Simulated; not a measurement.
The cost of calculations on SiN2H4Cl

SiN2H4Cl (SMILES N[Si](N)Cl) has 8 atoms, and is taken here as neutral and with spin multiplicity 2. A run at the CCSD(T)/def2-TZVPP level (202 basis functions) took 81 s, on 4 threads of an Intel Xeon Platinum 8581C (Emerald Rapids). Every run below took under five minutes.

Neighbour distances: Si–Cl 2.09 Å, Si–N 1.70 to 1.71 Å, N–H 1.01 Å. Single points, computed with an electronic-structure code. Settings: unrestricted. Hardware for each run: 4 threads of an Intel Xeon Platinum 8581C (Emerald Rapids).

Method     Basis                       Energy (hartree)  Correlation energy (hartree)  Dipole (D)  Wall time  Notes
BLYP-D4    def2-TZVPP (202 functions)  −861.72515        –                             –           1.6 s
revPBE-D4  def2-TZVPP (202 functions)  −861.59157        –                             –           1.6 s
B97M-V     def2-TZVPP (202 functions)  −861.53872        –                             –           4.7 s
r²SCAN-D4  def2-TZVPP (202 functions)  −861.64195        –                             2.29        3.1 s      also forces
BHLYP-D4   def2-TZVPP (202 functions)  −861.69814        –                             –           2.7 s
HSE06-D4   def2-TZVPP (202 functions)  −861.33960        –                             –           2.6 s
PBE0-D4    def2-TZVPP (202 functions)  −861.35977        –                             –           2.3 s
PBE-QIDH   def2-TZVPP (202 functions)  −861.17074        –                             –           3.3 s      12 frozen orbitals
MP2        def2-QZVPP (374 functions)  −860.62513        −0.77429                      –           10 s       12 frozen orbitals
RPA@PBE    def2-TZVPP (202 functions)  −860.94226        −1.16925                      –           3.7 s      12 frozen orbitals
CCSD(T)    def2-TZVPP (202 functions)  −860.60383        −0.78105                      –           81 s       12 frozen orbitals

No ratio to BLYP-D4/def2-TZVPP is drawn for the higher levels, because of different settings or searches for a lower state.

The CCSD(T)/def2-TZVPP run was launched with:
    dft run in.yaml --threads 4 --pin off --events-out ev --progress --plain --max-ram 10444MiB

Each time is the wall time of a single run on a host shared with other jobs, which makes it rough. The program was a development build of December 2026, and later builds may differ in speed. Unless noted, its times include a search for a lower state from other starts. The results hold for the settings shown, and need not be converged.
